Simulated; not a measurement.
# BeBr2 at 4 levels of theory: results, times and hardware

The system is a crystal of composition BeBr2. A run at the HSE06 level (6 atoms, 4×4×4 k mesh) finished in 31 s, on 4 threads of an Arm Neoverse V2. Every run below took under five minutes.

Cell: 6 atoms, space group Ibam, edges of 6.481 Å, angles of 129.9°, 73.8° and 129.6°, 26.17 Å³ per atom. Single points with forces and stress, computed with an electronic-structure code. Settings: no spin polarisation.

| Method | Basis | k mesh | Gap (eV) | Pressure (GPa) | Largest force (eV/Å) | Wall time | Hardware | Notes |
| --- | --- | --- | --- | --- | --- | --- | --- | --- |
| PBE | PAW, 420 eV | 4×4×4 | 5.34 | 1.4 | 0.035 | 1.0 s | 4 threads, Arm Neoverse V2 |  |
| r²SCAN | PAW, 500 eV | 6×6×6 | 5.92 | 0.6 | 0.042 | 7.9 s | 4 threads, Arm Neoverse V1 | also bands on a path and fields on a grid |
| HSE06 | PAW, 420 eV | 4×4×4 | 6.55 | 0.6 | 0.211 | 31 s | 4 threads, Arm Neoverse V2 |  |

At the same numerical settings on the same kind of machine, HSE06 took about 31 times as long as PBE. No ratio to PBE is drawn for r²SCAN, since the runs differ in hardware and settings. From PBE to HSE06 the gap goes from 5.34 to 6.55 eV.

Starting cell: 6 atoms, space group Ibam, edges of 6.519 Å, angles of 129.4°, 74.1° and 129.7°, 26.77 Å³ per atom. Relaxations of cell and atoms, computed with an electronic-structure code. Settings: a 6×6×6 k mesh; no spin polarisation.

| Method | Basis | Relaxed volume (Å³/atom) | Gap (eV) | Wall time | Hardware | Notes |
| --- | --- | --- | --- | --- | --- | --- |
| PBE-D3(BJ) | PAW, 420 eV | 26.45 | 5.35 | 57 s | 1 thread, Arm Neoverse V1 | also fields on a grid |
| r²SCAN | PAW (an earlier set), 500 eV | 28.67 | 5.97 | 72 s | 2 threads, Intel Xeon Platinum 8488C (Sapphire Rapids) |  |

No cost ratio is given, since the runs differ in hardware and settings.

The HSE06 run was launched with `dft run input.yaml --threads 4 --pin off --max-ram 4608MiB --backend cpu --events-out ev --progress --plain --runs-dir out`.

Times are wall-clock times, each measured once on a host shared with other jobs, which makes it rough. The program was a development build of December 2026, and later builds may differ in speed. Gaps are read on the k mesh, which can miss the band edges. Results belong to these settings; their convergence is not shown here.
